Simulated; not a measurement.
How long does PBE0 take for Cd3Te4?

Cd3Te4 has 7 atoms, and is taken here with a charge of −1 and with spin multiplicity 2. A run at the PBE0-D4/def2-TZVP level (320 basis functions) finished in 39 s, on 4 threads of an AMD EPYC 7B13 (Zen 3). Every run below took under a minute.

Neighbour distances: Te–Te 2.77 to 2.79 Å, Cd–Te 2.67 to 2.73 Å, Cd–Cd 3.10 to 3.31 Å. Single points, run with an electronic-structure code. Settings: def2-TZVP (320 functions); unrestricted; no search from other starts; core potential. Each one ran with 4 threads of an AMD EPYC 7B13 (Zen 3).

Method     Energy (hartree)  Wall time  Notes
PBE-D4     −1575.73603       14 s       started from an earlier run
r²SCAN-D4  −1576.31715       30 s       started from an earlier run
PBE0-D4    −1575.76232       39 s

No ratio to PBE-D4 is drawn for r²SCAN-D4 or PBE0-D4, because of different settings or a start from an earlier run. The highest filled level lies above zero in at least one run, where the extra charge is then held only by the finite basis.

The PBE0-D4 run was launched with:
    dft run in.yaml --threads 4 --pin off --events-out ev --progress --plain --max-ram 6963MiB

Each time is the wall time of a single run on a host shared with other jobs, which makes it rough. The program was a development build of December 2026, and later builds may differ in speed. Results belong to these settings; their convergence is not shown here.
